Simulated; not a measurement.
# How long does MP2 take for Ge8Si8H26?

Ge8Si8H26 has 42 atoms, and is taken here as neutral and with spin multiplicity 1. A run at the MP2/def2-SVP level (530 basis functions) needed 7.5 s, on one NVIDIA H100 GPU and 4 threads of an AMD EPYC 7R13 (Zen 3), building on an earlier run. Every run below took under a minute.

Neighbour distances include: Ge–Ge 2.42 to 2.43 Å, Ge–Si 2.39 Å, Si–Si 2.35 Å, Ge–H 1.54 Å. Single points, computed with an electronic-structure code. Settings: no search from other starts; started from an earlier run. Each one ran with one NVIDIA H100 GPU and 4 threads of an AMD EPYC 7R13 (Zen 3).

| Method | Basis | Energy (hartree) | Correlation energy (hartree) | HOMO–LUMO gap (eV) | Dipole (D) | Wall time | Notes |
| --- | --- | --- | --- | --- | --- | --- | --- |
| PBE-D4 | def2-TZVP (836 functions) | −18944.21647 | – | 4.44 | 0.08 | 7.5 s | density fitting; also forces |
| r²SCAN-D4 | def2-TZVP (836 functions) | −18947.64068 | – | 4.82 | – | 6.5 s | density fitting |
| BHLYP-D4 | def2-TZVP (836 functions) | −18947.81177 | – | 7.78 | – | 9.0 s | density fitting |
| PBE0-D4 | def2-TZVP (836 functions) | −18944.90141 | – | 6.07 | – | 12 s | density fitting |
| MP2 | def2-SVP (530 functions) | −18929.49842 | −2.64851 | – | – | 7.5 s | 112 frozen orbitals |

No ratio to PBE-D4/def2-TZVP is drawn for the higher levels, since the runs differ in settings.

The MP2/def2-SVP run was launched with `dft run in.yaml --threads 4 --pin off --events-out ev --progress --plain --max-ram 46080MiB --backend cuda --devices 0, --max-vram 37GiB`.

Times are wall-clock times, each measured once on a host shared with other jobs, which makes it rough. Other jobs may have used the GPU too. The times of the program are those of a development build of December 2026. The results hold for the settings shown, and need not be converged.
